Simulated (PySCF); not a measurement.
C5H3F3OS: results and run times by method

C5H3F3OS (SMILES Oc1ccc(C(F)(F)F)s1) has 13 atoms, and is taken here as neutral and with spin multiplicity 1. An NMR calculation at the PBE0/pcSseg-1 level (192 basis functions) took 29 s in PySCF, on 1 thread of an Arm Neoverse V2.

Neighbour distances include: C–S 1.73 to 1.74 Å, C–F 1.34 to 1.35 Å, C–O 1.34 Å, C–C 1.36 to 1.48 Å. NMR calculations with field gradients, run with PySCF 2.14.0 (with in-house routines). Settings: pcSseg-1 (192 functions); density fitting. Each one ran with 1 thread of an Arm Neoverse V2.

Method  Mean C shielding (ppm)  Mean H shielding (ppm)  HOMO–LUMO gap (eV)  Wall time  Notes
OLYP    55.3                    25.72                   3.98                40 s       also a triplet excitation
PBE0    52.7                    25.53                   5.90                29 s

No cost ratio is given, since the runs differ in settings.

Each time is the wall time of a single run on a host shared with other jobs, which makes it rough. The results hold for the settings shown, and need not be converged.
